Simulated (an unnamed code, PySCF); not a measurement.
# Timings for C3H5N3: PBE, MP2 and more

C3H5N3 (SMILES Cn1cncn1) has 11 atoms, and is taken here as neutral and with spin multiplicity 1. A run at the MP2/def2-TZVPP level (256 basis functions) took 12 s in the unnamed code, on 2 threads of an Arm Neoverse N1.

Neighbour distances: N–N 1.34 Å, C–N 1.32 to 1.44 Å, C–H 1.09 to 1.10 Å. NMR calculations, run with PySCF 2.14.0 (with in-house routines). Settings: pcSseg-2 (286 functions); density fitting.

| Method | Mean C shielding (ppm) | Mean H shielding (ppm) | HOMO–LUMO gap (eV) |
| --- | --- | --- | --- |
| PBE | 65.2 | 25.84 | 5.44 |
| BHandHLYP | 65.3 | 26.03 | 9.50 |
| LC-ωPBE | 66.9 | 25.99 | 12.50 |
| ωB97X-D | 66.2 | 25.99 | 11.32 |

No ratio to PBE is drawn for BHandHLYP, LC-ωPBE or ωB97X-D, since the runs differ in hardware.

Another geometry was used too. Neighbour distances: N–N 1.35 Å, C–N 1.33 to 1.45 Å, C–H 1.10 to 1.11 Å. Single points, run with the unnamed code. Each run used 2 threads of an Arm Neoverse N1.

| Method | Basis | Energy (hartree) | Correlation energy (hartree) | Wall time | Notes |
| --- | --- | --- | --- | --- | --- |
| MP2 | def2-TZVPP (256 functions) | −281.03220 | −1.09300 | 12 s | 6 frozen orbitals |
| CCSD(T) | def2-SVP (109 functions) | −280.58302 | −0.96095 | 23 s | 6 frozen orbitals |

No ratio is drawn from the two times, since the runs differ in settings.

Another geometry was used too. Neighbour distances: N–N 1.34 Å, C–N 1.31 to 1.43 Å, C–H 1.07 to 1.09 Å. Single point, computed with the unnamed code. Settings: def2-SVP (109 functions); no search from other starts. r²SCAN-D4 took 3.6 s on 2 threads of an Arm Neoverse N1. Result: energy −281.20007 hartree.

The MP2/def2-TZVPP run was launched with `dft run input.yaml --threads 2 --pin off --max-ram 4350MiB --events-out events.jsonl --progress --plain --runs-dir runs`.

Times are wall-clock times, each measured once on a shared host, where other jobs can slow it. The unnamed code was a development build of December 2026, and later builds may differ in speed. Unless noted, its times include a search for a lower state from other starts. The results hold for the settings shown, and need not be converged.
